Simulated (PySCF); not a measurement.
Timings for Hg2F2: BLYP, B3LYP and more

Hg2F2 has 4 atoms, and is taken here as neutral and with spin multiplicity 1. A run at the B3LYP level (92 basis functions) took 3.2 s in PySCF, on 2 threads of an Arm Neoverse V2, building on an earlier run. Every run below took under ten seconds.

Neighbour distances: Hg–F 2.26 Å. Single points with forces, computed with PySCF 2.14.0. Settings: Hg def2-SVP with ECP60, F def2-SVP (92 functions); density fitting; started from an earlier run. Each one ran with 2 threads of an Arm Neoverse V2.

Method  Energy (hartree)  HOMO–LUMO gap (eV)  Wall time
BLYP    −506.41090        0.68                3.6 s
M06-L   −506.62671        0.73                5.4 s
B3LYP   −506.55649        1.59                3.2 s
TPSSh   −506.34026        1.17                4.6 s

No ratio to BLYP is drawn for M06-L, B3LYP or TPSSh, because of a start from an earlier run.

The B3LYP run was launched with:
    OMP_NUM_THREADS=2 python run.py

Times are wall-clock times, each measured once on a host shared with other jobs, which makes it rough. The results hold for the settings shown, and need not be converged.
